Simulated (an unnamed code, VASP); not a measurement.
# What r²SCAN cost for YP2

The system is a crystal of composition YP2. A run at the r²SCAN level (3 atoms, 10×10×8 k mesh) finished in 7.9 min in VASP, with 1 MPI rank on an AMD EPYC (Zen 3).

Starting cell: 3 atoms, space group P6/mmm, edges of 4.009, 4.009 and 3.851 Å, angles of 90°, 90° and 120°, 17.87 Å³ per atom. Relaxation of cell and atoms, computed with the unnamed code. Further output: fields on a grid. Settings: plane waves to 420 eV with PAW; a 12×12×12 k mesh; no spin polarisation; PBEsol. Result: relaxed volume 18.06 Å³/atom, no gap.

Another cell: 3 atoms, space group P6/mmm, edges of 3.867, 3.867 and 4.180 Å, angles of 90°, 90° and 120°, 18.04 Å³ per atom. Single point with forces and stress, computed with VASP 6.6.1. Settings: plane waves to 550 eV with PAW (P, Y_sv); a 10×10×8 k mesh; no spin polarisation. r²SCAN took 7.9 min with 1 MPI rank on an AMD EPYC (Zen 3). Result: no gap, pressure 4.5 GPa.

The time of r²SCAN includes a first step with PBE, which took 1.8 min.

Each step of the r²SCAN run was launched with `mpirun -np 1 vasp_std > vasp.out`.

Each time is the wall time of a single run on a host shared with other jobs, which makes it rough. The unnamed code was a development build of December 2026. Results belong to these settings; their convergence is not shown here.
